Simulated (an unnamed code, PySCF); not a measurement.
# C3H6O4S at 4 levels of theory: results, times and hardware

C3H6O4S (SMILES COC1COS(=O)O1) has 14 atoms, and is taken here as neutral and with spin multiplicity 1. A run at the CCSD(T)/def2-SVP level (146 basis functions) needed 41 s in the unnamed code, on 4 threads of an Arm Neoverse V1.

Neighbour distances: S–O 1.46 to 1.71 Å, C–O 1.38 to 1.43 Å, C–C 1.53 Å, C–H 1.10 to 1.11 Å. Single points, run with the unnamed code. Hardware for each run: 4 threads of an Arm Neoverse V1.
- MP2 (def2-TZVPP, 343 functions; 12 frozen orbitals): 10 s; energy −815.83385 hartree, correlation energy −1.63172 hartree
- CCSD(T) (def2-SVP, 146 functions; 12 frozen orbitals): 41 s; energy −814.89790 hartree, correlation energy −1.37681 hartree

No cost ratio is given, since the runs differ in settings.

Another geometry was used too. Neighbour distances: S–O 1.42 to 1.69 Å, C–O 1.37 to 1.41 Å, C–C 1.56 Å, C–H 1.09 to 1.10 Å. NMR calculation, run with PySCF 2.14.0 (with in-house routines). Settings: pcSseg-1 (173 functions); density fitting. PBE0 result: mean C shielding 108.1 ppm, mean H shielding 27.61 ppm, HOMO–LUMO gap 7.43 eV.

Another geometry was used too. Neighbour distances: S–O 1.42 to 1.69 Å, C–O 1.38 to 1.42 Å, C–C 1.55 Å, C–H 1.09 to 1.10 Å. Single point, computed with the unnamed code. Settings: def2-SVP (146 functions); no search from other starts. r²SCAN-D4 took 2.1 s on 4 threads of an Arm Neoverse V1. Result: energy −816.25747 hartree.

The CCSD(T)/def2-SVP run was launched with `dft run input.yaml --threads 4 --pin off --max-ram 7830MiB --events-out events.jsonl --progress --plain --runs-dir runs`.

Times are wall-clock times, each measured once on a shared host, where other jobs can slow it. The times of the unnamed code are those of a development build of December 2026. Unless noted, its times include a search for a lower state from other starts. Results belong to these settings; their convergence is not shown here.
